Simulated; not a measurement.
The cost of calculations on BH4Br

BH4Br has 6 atoms, and is taken here as neutral and with spin multiplicity 1. A geometry optimisation at the B3LYP/def2-SVP level (66 basis functions) finished in 14 s, on 1 thread of an Intel Xeon Platinum 8488C (Sapphire Rapids). Every run below took under a minute.

Neighbour distances at the start: B–Br 2.00 Å, B–H 1.20 Å, H–H 0.72 Å. No bond of normal length joins BH2Br and H2, which come within 2.21 Å. Geometry optimisation, computed with an electronic-structure code. Settings: def2-SVP (66 functions). B3LYP took 14 s on 1 thread of an Intel Xeon Platinum 8488C (Sapphire Rapids). Result: energy −2601.09010 hartree, dipole 0.44 D.

Neighbour distances at the start: B–Br 2.00 Å, B–H 1.19 Å, H–H 0.71 Å. No bond of normal length joins BH2Br and H2, which come within 2.17 Å. Geometry optimisation, computed with an electronic-structure code. Settings: def2-TZVP (103 functions). revPBE took 24 s on 2 threads of an Intel Xeon Platinum 8259CL (Cascade Lake). Result: energy −2601.17049 hartree, dipole 0.42 D.

The B3LYP/def2-SVP run was launched with:
    dft run input.yaml --threads 1 --pin off --max-ram 2048MiB --backend cpu --events-out ev --progress --plain --runs-dir out

Times are wall-clock times, each measured once on a shared host, where other jobs can slow it. The times of the program are those of a development build of December 2026. Unless noted, its times include a search for a lower state from other starts. Results belong to these settings; their convergence is not shown here.
